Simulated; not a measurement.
Timings for B2GeHBr: HF and r²SCAN

B2GeHBr (SMILES [Ge]=[B]BBr) has 5 atoms, and is taken here as neutral and with spin multiplicity 3, which need not be its ground state. A run at the r²SCAN-D4/def2-SVP level (97 basis functions) finished in 1.5 s, on 2 threads of an Intel Xeon 6975P-C (Granite Rapids). Every run below took under ten seconds.

Neighbour distances: B–Br 1.93 Å, B–Ge 1.92 Å, B–B 1.59 Å, B–H 1.18 Å. Single points, computed with an electronic-structure code. Settings: unrestricted. Hardware for each run: 2 threads of an Intel Xeon 6975P-C (Granite Rapids).

Method     Basis                    Energy (hartree)  Wall time  Notes
r²SCAN-D4  def2-SVP (97 functions)  −4700.72159       1.5 s      no search from other starts
HF         STO-3G (47 functions)    −4645.64495       0.88 s

No ratio is drawn from the two times, since the runs differ in settings.

The r²SCAN-D4/def2-SVP run was launched with:
    dft run input.yaml --threads 2 --pin off --max-ram 4350MiB --events-out events.jsonl --progress --plain --runs-dir runs

Each time is the wall time of a single run on a host shared with other jobs, which makes it rough. The program was a development build of December 2026, and later builds may differ in speed. Unless noted, its times include a search for a lower state from other starts. The results hold for the settings shown, and need not be converged.
